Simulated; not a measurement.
# The cost of calculations on C4H4ClFO

C4H4ClFO (SMILES O=C=CCC(F)Cl) has 11 atoms, and is taken here as neutral and with spin multiplicity 1. A run at the r²SCAN-D4/def2-SVP level (122 basis functions) took 1.8 s, on 2 threads of an Intel Xeon at 2.7 GHz. Every run below took under ten seconds.

Neighbour distances include: C–Cl 1.79 Å, C–F 1.36 Å, C–O 1.16 Å, C–C 1.30 to 1.53 Å. Single points, computed with an electronic-structure code. Hardware for each run: 2 threads of an Intel Xeon at 2.7 GHz.

| Method | Basis | Energy (hartree) | Wall time | Notes |
| --- | --- | --- | --- | --- |
| r²SCAN-D4 | def2-SVP (122 functions) | −789.47120 | 1.8 s | no search from other starts |
| HF | STO-3G (43 functions) | −778.33776 | 0.37 s |  |

No ratio is drawn from the two times, since the runs differ in settings.

The r²SCAN-D4/def2-SVP run was launched with `dft run input.yaml --threads 2 --pin off --max-ram 4350MiB --events-out events.jsonl --progress --plain --runs-dir runs`.

Times are wall-clock times, each measured once on a shared host, where other jobs can slow it. The times of the program are those of a development build of December 2026. Unless noted, its times include a search for a lower state from other starts. The results hold for the settings shown, and need not be converged.
